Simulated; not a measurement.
# How long does CCSD(T) take for C2H4SSe?

C2H4SSe (SMILES C=C(S)[SeH]) has 8 atoms, and is taken here as neutral and with spin multiplicity 1. A run at the CCSD(T)/def2-TZVPP level (208 basis functions) finished in 60 s, on 4 threads of an AMD EPYC 7B13 (Zen 3).

Neighbour distances include: C–Se 1.91 Å, C–S 1.75 Å, C–C 1.33 Å, Se–H 1.47 Å. Single points, computed with an electronic-structure code. Each run used 4 threads of an AMD EPYC 7B13 (Zen 3).

| Method | Basis | Energy (hartree) | Correlation energy (hartree) | HOMO–LUMO gap (eV) | Dipole (D) | Wall time | Notes |
| --- | --- | --- | --- | --- | --- | --- | --- |
| BLYP-D4 | def2-TZVPP (208 functions) | −2878.38962 | – | 3.98 | – | 1.8 s |  |
| revPBE-D4 | def2-TZVPP (208 functions) | −2878.10715 | – | 4.06 | – | 1.8 s |  |
| B97M-V | def2-TZVPP (208 functions) | −2877.83854 | – | 4.52 | – | 6.5 s |  |
| r²SCAN-D4 | def2-TZVPP (208 functions) | −2878.29025 | – | 4.43 | 0.29 | 3.9 s | also forces |
| HSE06-D4 | def2-TZVPP (208 functions) | −2877.85236 | – | 5.25 | – | 2.8 s |  |
| LC-ωPBE | def2-TZVPP (208 functions) | −2877.87226 | – | 10.88 | – | 2.3 s |  |
| PBE0-D4 | def2-TZVPP (208 functions) | −2877.86164 | – | 6.03 | – | 3.4 s |  |
| PBE-QIDH | def2-TZVPP (208 functions) | −2877.43873 | – | – | – | 4.3 s | 16 frozen orbitals |
| MP2 | aug-cc-pVDZ (145 functions) | −2875.98444 | −0.59936 | – | – | 3.0 s | no frozen orbitals |
| RPA@PBE | def2-TZVPP (208 functions) | −2876.64309 | −1.25190 | – | – | 3.7 s | 16 frozen orbitals |
| CCSD(T) | def2-TZVPP (208 functions) | −2876.29538 | −0.85044 | – | – | 60 s | 16 frozen orbitals |

On like hardware and at like settings, PBE-QIDH/def2-TZVPP took about 2.4 times as long as BLYP-D4/def2-TZVPP, RPA@PBE/def2-TZVPP about 2.1 times and CCSD(T)/def2-TZVPP about 33 times. No ratio to BLYP-D4/def2-TZVPP is drawn for r²SCAN-D4/def2-TZVPP or MP2/aug-cc-pVDZ, since the runs differ in settings.

The CCSD(T)/def2-TZVPP run was launched with `dft run in.yaml --threads 4 --pin off --events-out ev --progress --plain --max-ram 10444MiB`.

Times are wall-clock times, each measured once on a shared host, where other jobs can slow it. The program was a development build of December 2026, and later builds may differ in speed. Unless noted, its times include a search for a lower state from other starts. The results hold for the settings shown, and need not be converged.
